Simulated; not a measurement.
# What HF and r²SCAN cost for C4H6BF

C4H6BF (SMILES BC(=C)C=CF) has 12 atoms, and is taken here as neutral and with spin multiplicity 1. A run at the r²SCAN-D4/def2-SVP level (114 basis functions) finished in 4.2 s, on 2 threads of an AMD EPYC (Zen 3).

Neighbour distances include: C–F 1.35 Å, C–C 1.33 to 1.46 Å, B–C 1.55 Å, C–H 1.08 Å. Single points, computed with an electronic-structure code. Hardware for each run: 2 threads of an AMD EPYC (Zen 3).
- r²SCAN-D4 (def2-SVP, 114 functions; no search from other starts): 4.2 s; energy −280.28212 hartree, HOMO–LUMO gap 3.21 eV
- HF (STO-3G, 36 functions): 0.50 s; energy −275.42471 hartree

No ratio is drawn from the two times, since the runs differ in settings.

The r²SCAN-D4/def2-SVP run was launched with `dft run input.yaml --threads 2 --pin off --max-ram 5220MiB --events-out events.jsonl --progress --plain --runs-dir runs`.

Times are wall-clock times, each measured once on a shared host, where other jobs can slow it. The program was a development build of December 2026, and later builds may differ in speed. Unless noted, its times include a search for a lower state from other starts. The results hold for the settings shown, and need not be converged.
